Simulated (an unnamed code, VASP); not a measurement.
# NbP at 2 levels of theory: results, times and hardware

The system is a crystal of composition NbP. A relaxation of cell and atoms at the r²SCAN+rVV10 level (2 atoms, 8×8×8 k mesh) took 2.1 min in VASP, with 1 MPI rank on an Intel Xeon.

Starting cell: 2 atoms, space group Pm-3m, edges of 3.080 Å, angles of 90°, 14.61 Å³ per atom. Relaxation of cell and atoms, computed with VASP 6.6.1. Settings: plane waves to 550 eV with PAW (Nb_sv, P); an 8×8×8 k mesh; no spin polarisation. r²SCAN+rVV10 took 2.1 min with 1 MPI rank on an Intel Xeon. Result: relaxed volume 14.91 Å³/atom, no gap.

The time of r²SCAN+rVV10 includes a first relaxation with PBE, which took 17 s.

Starting cell: 2 atoms, space group Pm-3m, edges of 2.822 Å, angles of 90°, 11.24 Å³ per atom. Relaxation of cell and atoms, run with the unnamed code. Settings: plane waves to 420 eV with PAW; a 13×13×13 k mesh; no spin polarisation. PBE result: relaxed volume 15.04 Å³/atom, no gap.

Each step of the r²SCAN+rVV10 run was launched with `mpirun -np 1 vasp_std > vasp.out`.

Each time is the wall time of a single run on a host shared with other jobs, which makes it rough. The unnamed code was a development build of December 2026. The results hold for the settings shown, and need not be converged.
